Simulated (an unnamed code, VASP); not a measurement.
# The cost of calculations on Mg4O4

The system is a slab of composition Mg4O4. A run at the HSE06 level (8 atoms, 4×4×1 k mesh) finished in 16 s in the unnamed code, on one NVIDIA H100 GPU and 2 threads of an AMD EPYC 7R13 (Zen 3).

Cell: 8 atoms, edges of 2.980, 2.980 and 19.322 Å, angles of 90°. Single point with forces, populations and analysis of states, run with the unnamed code. Settings: plane waves to 420 eV with PAW; a 4×4×1 k mesh; no spin polarisation. HSE06 took 16 s on one NVIDIA H100 GPU and 2 threads of an AMD EPYC 7R13 (Zen 3). Result: gap 4.95 eV, largest force 0.081 eV/Å.

The cell is the same as above. Single point with forces and stress, computed with VASP 6.6.1. Settings: plane waves to 520 eV with PAW (Mg, O); a 6×6×1 k mesh; no spin polarisation; PBEsol. Result: gap 3.62 eV, largest force 0.017 eV/Å.

A busy host probably lengthened the run of PBEsol.

The HSE06 run was launched with `dft run in.yaml --threads 2 --pin off --max-ram 20900MiB --runs-dir r --events-out ev --progress --plain --backend cuda --devices 0, --max-vram 18GiB`.

Times are wall-clock times, each measured once on a shared host, where other jobs can slow it. Other jobs may have used the GPU too. The unnamed code was a development build of December 2026, and later builds may differ in speed. Gaps lie between the cell's highest filled and lowest empty level on the k mesh. The results hold for the settings shown, and need not be converged.
